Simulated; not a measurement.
# C2H5N at 6 levels of theory: results, times and hardware

C2H5N has 8 atoms, and is taken here as neutral and with spin multiplicity 1. A run at the CCSD(T)/def2-TZVPP level (163 basis functions) finished in 23 s, on 2 threads of an Arm Neoverse V2. Every run below took under a minute.

Neighbour distances: C–N 1.54 Å, C–C 1.33 Å, N–H 1.02 to 1.03 Å, C–H 1.08 to 1.10 Å. Single points, computed with an electronic-structure code. Settings: def2-TZVPP (163 functions). Each one ran with 2 threads of an Arm Neoverse V2.

| Method | Energy (hartree) | Correlation energy (hartree) | HOMO–LUMO gap (eV) | Wall time | Notes |
| --- | --- | --- | --- | --- | --- |
| PBE-D4 | −133.73152 | – | – | 1.3 s |  |
| r²SCAN-D4 | −133.81977 | – | – | 2.8 s |  |
| B3LYP-D4 | −133.91566 | – | – | 1.5 s |  |
| PBE0-D4 | −133.74048 | – | 5.47 | 1.5 s |  |
| ωB97M-V | −133.83726 | – | – | 4.5 s |  |
| CCSD(T) | −133.62083 | −0.59920 | – | 23 s | 3 frozen orbitals |

On like hardware and at like settings, r²SCAN-D4 took about 2.1 times as long as PBE-D4, ωB97M-V about 3.5 times and CCSD(T) about 17 times.

The CCSD(T) run was launched with `dft run in.yaml --threads 2 --pin off --events-out ev --progress --plain --max-ram 4352MiB`.

Times are wall-clock times, each measured once on a host shared with other jobs, which makes it rough. The times of the program are those of a development build of December 2026. Unless noted, its times include a search for a lower state from other starts. The results hold for the settings shown, and need not be converged.
